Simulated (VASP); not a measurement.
How long does HSE06 take for Li16HF15?

The system is a periodic cell of composition Li16HF15. A run at the HSE06 level (64 atoms, 1×1×1 k mesh) finished in 9.9 min in VASP, with 1 MPI rank on an AMD EPYC 7R13 (Zen 3).

Cell: 64 atoms, space group Cmmm, edges of 8.016 Å, angles of 90°, 8.05 Å³ per atom. Single points with forces and stress, computed with VASP 6.6.1. Settings: plane waves to 520 eV with PAW (F, H, Li_sv); no spin polarisation.

Method  k mesh         Gap (eV)  Largest force (eV/Å)  Wall time  Hardware                                          Notes
PBEsol  1×1×1 shifted  6.93      0.004                 11 min     1 MPI rank, Intel Xeon Platinum 8375C (Ice Lake)  symmetry off
HSE06   1×1×1          8.66      0.024                 9.9 min    1 MPI rank, AMD EPYC 7R13 (Zen 3)                 PRECFOCK = Fast; also fields on a grid

No ratio is drawn from the two times, since the runs differ in hardware and settings. The time of HSE06 includes a first step with PBE, which took 99 s.

Each step of the HSE06 run was launched with:
    mpirun -np 1 vasp_gam > vasp.out

Each time is the wall time of a single run on a host shared with other jobs, which makes it rough. Gaps are read on the k mesh, which can miss the band edges. The 1×1×1 mesh is coarse, and a denser one would cost more. Results belong to these settings; their convergence is not shown here.
